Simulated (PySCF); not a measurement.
# What PBE and B3LYP cost for CHDyO2

CHDyO2 has 5 atoms, and is taken here with a charge of +2 and with spin multiplicity 1. A run at the B3LYP level (80 basis functions) took 2.9 s in PySCF, on 2 threads of an Arm Neoverse V1, building on an earlier run.

Neighbour distances: Dy–O 2.13 Å, Dy–C 2.52 Å, C–O 1.29 Å, C–H 1.11 Å. Single points with forces, computed with PySCF 2.14.0. Settings: Dy lcecp-1-SVP with ECP55, O def2-SVP, C def2-SVP, H def2-SVP (80 functions); density fitting; 9 f electrons in the core, outside the multiplicity; started from an earlier run. Each run used 2 threads of an Arm Neoverse V1.

| Method | Energy (hartree) | HOMO–LUMO gap (eV) | Wall time |
| --- | --- | --- | --- |
| PBE | −225.27500 | 4.14 | 3.5 s |
| B3LYP | −225.47112 | 5.90 | 2.9 s |
| PBE0 | −225.25176 | 6.61 | 2.9 s |
| TPSSh | −225.46615 | 5.36 | 4.0 s |

No ratio to PBE is drawn for B3LYP, PBE0 or TPSSh, because of a start from an earlier run.

Another geometry was used too. Neighbour distances: Dy–O 2.13 Å, Dy–C 2.52 Å, C–O 1.30 Å, C–H 1.12 Å. Single points with forces, computed with PySCF 2.14.0. Settings: Dy lcecp-1-SVP with ECP55, O def2-SVP, C def2-SVP, H def2-SVP (80 functions); density fitting; 9 f electrons in the core, outside the multiplicity; started from an earlier run. Hardware for each run: 2 threads of an Arm Neoverse V1.

| Method | Energy (hartree) | HOMO–LUMO gap (eV) | Wall time |
| --- | --- | --- | --- |
| revPBE | −225.44988 | 4.16 | 4.0 s |
| r²SCAN | −225.38492 | 5.03 | 5.0 s |
| HF | −224.10843 | 13.11 | 1.6 s |

No ratio to revPBE is drawn for r²SCAN, because of a start from an earlier run.

The B3LYP run was launched with `OMP_NUM_THREADS=2 python run.py`.

Times are wall-clock times, each measured once on a shared host, where other jobs can slow it. The results hold for the settings shown, and need not be converged.
